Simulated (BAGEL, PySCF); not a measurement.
How long does B2PLYP take for C2H3OSi?

C2H3OSi has 7 atoms, and is taken here with a charge of +1 and with spin multiplicity 1. A run at the B2PLYP/def2-SVP level (75 basis functions) finished in 2.4 s in PySCF, on 1 thread of an Arm Neoverse V1. Every run below took under a minute.

Neighbour distances include: Si–O 1.64 Å, Si–C 1.83 Å, C–C 1.21 Å, Si–H 1.48 Å. Single points, computed with BAGEL 1.2.2. Settings: 6-311+G** (114 functions); density fitting with qzvpp-jkfit. Each one ran with 1 thread of an Arm Neoverse V1.

Method  Energy (hartree)  HOMO–LUMO gap (eV)  Wall time
HF      −440.77215        8.16                3.0 s
B3LYP   −442.22137        1.09                11 s
PBE0    −441.88397        1.45                11 s

No ratio to HF is drawn for B3LYP or PBE0, because of a very short run.

The geometry is the same as above. Single point, run with PySCF 2.14.0. Settings: def2-SVP (75 functions). B2PLYP (8 frozen orbitals) took 2.4 s on 1 thread of an Arm Neoverse V1. Result: energy −441.61525 hartree.

The B2PLYP/def2-SVP run was launched with:
    OMP_NUM_THREADS=1 python run.py

Times are wall-clock times, each measured once on a host shared with other jobs, which makes it rough. Results belong to these settings; their convergence is not shown here.
